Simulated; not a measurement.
# C5H5F2 at 3 levels of theory: results, times and hardware

C5H5F2 (SMILES C[c+]1cc1C(F)F) has 12 atoms, and is taken here with a charge of +1 and with spin multiplicity 1. A run at the CCSD(T)/def2-SVP level (123 basis functions) finished in 23 s, on 2 threads of an Intel Xeon at 2.7 GHz. Every run below took under a minute.

Neighbour distances: C–F 1.33 Å, C–C 1.36 to 1.51 Å, C–H 1.09 to 1.11 Å. Single points, computed with an electronic-structure code. Hardware for each run: 2 threads of an Intel Xeon at 2.7 GHz.
- MP2 (def2-TZVPP, 287 functions; 7 frozen orbitals): 9.6 s; energy −392.20482 hartree, correlation energy −1.24102 hartree
- CCSD(T) (def2-SVP, 123 functions; 7 frozen orbitals): 23 s; energy −391.55849 hartree, correlation energy −1.06117 hartree

No cost ratio is given, since the runs differ in settings.

Another geometry was used too. Neighbour distances: C–F 1.34 Å, C–C 1.37 to 1.48 Å, C–H 1.07 to 1.11 Å. Single point, run with an electronic-structure code. Settings: def2-SVP (123 functions); no search from other starts. r²SCAN-D4 took 1.8 s on 2 threads of an Intel Xeon at 2.7 GHz. Result: energy −392.35732 hartree.

The CCSD(T)/def2-SVP run was launched with `dft run input.yaml --threads 2 --pin off --max-ram 4350MiB --events-out events.jsonl --progress --plain --runs-dir runs`.

Times are wall-clock times, each measured once on a shared host, where other jobs can slow it. The program was a development build of December 2026, and later builds may differ in speed. Unless noted, its times include a search for a lower state from other starts. Results belong to these settings; their convergence is not shown here.
